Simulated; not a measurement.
# Timings for LiMnO2: PBEsol and r²SCAN

The system is a crystal of composition LiMnO2. A run at the r²SCAN+U level (8 atoms, 7×7×4 k mesh) finished in 4.0 min, on 4 threads of an Intel Xeon Platinum 8259CL (Cascade Lake). Every run below took under five minutes.

Cell: 8 atoms, space group R-3m, edges of 5.617, 5.617 and 11.234 Å, angles of 30.4°, 10.08 Å³ per atom. Single points with forces and stress, run with an electronic-structure code. Settings: a 7×7×4 k mesh; spin-polarised. Each one ran with 4 threads of an Intel Xeon Platinum 8259CL (Cascade Lake).

| Method | Basis | Gap (eV) | Pressure (GPa) | Largest force (eV/Å) | Wall time | Notes |
| --- | --- | --- | --- | --- | --- | --- |
| PBEsol+U | PAW, 420 eV | none | 0.7 | 1.667 | 53 s | U = 5 eV on Mn |
| r²SCAN+U | PAW, 500 eV | 0.18 | −0.7 | 1.931 | 4.0 min | U = 3 eV on Mn |

No cost ratio is given, since the runs differ in settings. The forces show that the atoms are well away from equilibrium.

The r²SCAN+U run was launched with `dft run input.yaml --threads 4 --pin off --max-ram 11264MiB --backend cpu --events-out ev --progress --plain --runs-dir out`.

Each time is the wall time of a single run on a shared host, where other jobs can slow it. The program was a development build of December 2026, and later builds may differ in speed. With spin, its times can include a search for a lower state. Gaps are read on the k mesh, which can miss the band edges. Some runs may not have reached the lowest state. The results hold for the settings shown, and need not be converged.
